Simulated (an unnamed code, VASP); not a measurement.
# Timings for HfRh3: PBE and r²SCAN

The system is a periodic cell of composition HfRh3. A relaxation of cell and atoms at the r²SCAN level (4 atoms, 5×5×5 shifted k mesh) needed 94 min in VASP, with 1 MPI rank on an AMD EPYC (Zen 5).

Starting cell: 4 atoms, space group P1, edges of 3.811, 3.910 and 3.731 Å, angles of 90.9°, 89.9° and 90.8°, 13.89 Å³ per atom. Relaxation of cell and atoms, run with VASP 6.6.1. Settings: plane waves to 550 eV with PAW (Hf_pv, Rh_pv); a 5×5×5 shifted k mesh; no spin polarisation. r²SCAN took 94 min with 1 MPI rank on an AMD EPYC (Zen 5). Result: relaxed volume 14.97 Å³/atom, no gap.

The time of r²SCAN includes a first relaxation with PBE, which took 19 min.

Starting cell: 4 atoms, edges of 3.865, 3.973 and 3.878 Å, angles of 90.9°, 91.3° and 90.5°, 14.88 Å³ per atom. Relaxation of cell and atoms, run with the unnamed code. Further output: DOS, Bader charges, populations and fields on a grid. Settings: plane waves to 420 eV with PAW; a 5×5×5 shifted k mesh; spin-polarised; started from an earlier run; PBE. Result: relaxed volume 15.35 Å³/atom, no gap.

Each step of the r²SCAN run was launched with `mpirun -np 1 vasp_std > vasp.out`.

Times are wall-clock times, each measured once on a shared host, where other jobs can slow it. Results belong to these settings; their convergence is not shown here.
